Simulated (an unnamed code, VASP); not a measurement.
# ZnGa11O17 at 5 levels of theory: results, times and hardware

The system is a supercell of composition ZnGa11O17. A run at the HSE06 level (29 atoms, 1×1×1 shifted k mesh) finished in 80 s in the unnamed code, on 8 threads of an Intel Xeon Platinum 8259CL (Cascade Lake).

Cell: 29 atoms, edges of 9.250, 5.877 and 6.416 Å, angles of 103.3°, 103.9° and 90°, 11.34 Å³ per atom. Single points with forces, run with the unnamed code. Settings: spin-polarised; total moment held. Each one ran with 8 threads of an Intel Xeon Platinum 8259CL (Cascade Lake).
- LDA (plane waves to 420 eV with PAW (an earlier set); 1×1×1 shifted mesh): 5.0 s; gap 0.51 eV, largest force 0.421 eV/Å, net moment 1.00 μB
- PBE (plane waves to 420 eV with PAW (an earlier set); 2×2×2 shifted mesh): 12 s; gap 0.64 eV, largest force 0.076 eV/Å, net moment 1.00 μB
- r²SCAN (plane waves to 500 eV with PAW (an earlier set); 1×1×1 shifted mesh): 12 s; gap 1.26 eV, largest force 0.406 eV/Å, net moment 1.00 μB
- HSE06 (plane waves to 420 eV with PAW (an earlier set); 1×1×1 shifted mesh): 80 s; gap 1.93 eV, largest force 0.601 eV/Å, net moment 1.00 μB

No ratio to PBE is drawn for r²SCAN or HSE06, since the runs differ in settings. The gap is 1.42 eV wider with HSE06 than with LDA. At one k point in this cell, the results of HSE06 may be off.

Cell: 29 atoms, edges of 9.250, 5.877 and 6.416 Å, angles of 103.3°, 103.9° and 90°, 11.34 Å³ per atom. Its atoms' positions may differ from those above. Single points with forces, stress and populations, run with VASP 6.6.1. Settings: plane waves to 520 eV with PAW (Ga_d, O, Zn); a 1×1×1 k mesh; spin-polarised; total moment held.
- PBE (also fields on a grid): pressure 3.5 GPa, largest force 0.052 eV/Å, net moment 1.00 μB
- PBE0 (PRECFOCK = Fast): pressure −4.7 GPa, largest force 0.362 eV/Å, net moment 1.00 μB

The HSE06 run was launched with `dft run input.yaml --threads 8 --pin off --max-ram 18841MiB --backend cpu --events-out ev --progress --plain --runs-dir out`.

Each time is the wall time of a single run on a shared host, where other jobs can slow it. The times of the unnamed code are those of a development build of December 2026. With spin, its times can include a search for a lower state. Gaps lie between the cell's highest filled and lowest empty level on the k mesh. The 1×1×1 mesh is coarse, and a denser one would cost more. The results hold for the settings shown, and need not be converged.
